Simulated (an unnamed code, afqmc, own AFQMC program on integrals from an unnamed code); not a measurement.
# What PBE and CCSD(T) cost for C2H8ClFHfN2

C2H8ClFHfN2 has 15 atoms, and is taken here as neutral and with spin multiplicity 1. A run at the CCSD(T)/def2-QZVPP level (676 basis functions) took 6.6 min in the unnamed code, on one NVIDIA H100 GPU and 2 threads of an AMD EPYC 7R13 (Zen 3).

Neighbour distances include: Hf–Cl 2.39 Å, Hf–F 1.92 Å, Hf–N 2.02 Å, Hf–C 2.93 Å. Single points, computed with the unnamed code. Settings: core potential. Each run used one NVIDIA H100 GPU and 2 threads of an AMD EPYC 7R13 (Zen 3).

| Method | Basis | Energy (hartree) | Correlation energy (hartree) | Wall time | Notes |
| --- | --- | --- | --- | --- | --- |
| PBE | def2-TZVP (280 functions) | −798.46634 | – | 3.2 s | unrestricted |
| r²SCAN | def2-TZVP (280 functions) | −798.81825 | – | 3.8 s | unrestricted |
| HF | def2-SVP (160 functions) | −795.57863 | – | 3.8 s | unrestricted |
| B3LYP | def2-TZVP (280 functions) | −799.01392 | – | 3.6 s | unrestricted |
| PBE0 | def2-TZVP (280 functions) | −798.48593 | – | 4.6 s | unrestricted |
| ωB97M-V | def2-TZVP (280 functions) | −798.75716 | – | 8.5 s | unrestricted |
| B2PLYP | def2-TZVP (280 functions) | −798.45429 | – | 7.0 s | 14 frozen orbitals; unrestricted |
| CCSD(T) | def2-TZVPP (365 functions) | −797.53871 | −1.44308 | 20 s | 14 frozen orbitals |
| CCSD(T) | def2-QZVPP (676 functions) | −797.66106 | −1.53848 | 6.6 min | 14 frozen orbitals |

No ratio to PBE/def2-TZVP is drawn for the higher levels, because of different settings or searches for a lower state.

The geometry is the same as above. Single point, computed with afqmc (an in-house AFQMC program). Settings: def2-SVP (160 functions); 44 correlated electrons; integrals made beforehand. AFQMC/CISD (phaseless, with the CISD trial state; statistical error 0.69 millihartree) result: energy −796.72135 hartree.

The CCSD(T)/def2-QZVPP run was launched with `dft run in.yaml --threads 2 --pin off --events-out ev --progress --plain --max-ram 34560MiB --backend cuda --devices 0, --max-vram 37GiB`.

Times are wall-clock times, each measured once on a host shared with other jobs, which makes it rough. Other jobs may have used the GPU too. The unnamed code was a development build of December 2026, and later builds may differ in speed. Unless noted, its times include a search for a lower state from other starts. Results belong to these settings; their convergence is not shown here.
